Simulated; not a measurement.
What HF and r²SCAN cost for C4H7FSi

C4H7FSi (SMILES C=CC=C(F)[SiH3]) has 13 atoms, and is taken here as neutral and with spin multiplicity 1. A run at the r²SCAN-D4/def2-SVP level (123 basis functions) finished in 2.4 s, on 2 threads of an AMD EPYC 7R43 (Zen 3).

Neighbour distances include: Si–C 1.90 Å, C–F 1.36 Å, C–C 1.33 to 1.44 Å, Si–H 1.46 Å. Single points, run with an electronic-structure code. Each run used 2 threads of an AMD EPYC 7R43 (Zen 3).

Method     Basis                     Energy (hartree)  HOMO–LUMO gap (eV)  Wall time  Notes
r²SCAN-D4  def2-SVP (123 functions)  −545.46329        3.97                2.4 s      no search from other starts
HF         STO-3G (41 functions)     −537.26053        –                   0.28 s

No cost ratio is given, since the runs differ in settings.

The r²SCAN-D4/def2-SVP run was launched with:
    dft run input.yaml --threads 2 --pin off --max-ram 5220MiB --events-out events.jsonl --progress --plain --runs-dir runs

Times are wall-clock times, each measured once on a host shared with other jobs, which makes it rough. The times of the program are those of a development build of December 2026. Unless noted, its times include a search for a lower state from other starts. The results hold for the settings shown, and need not be converged.
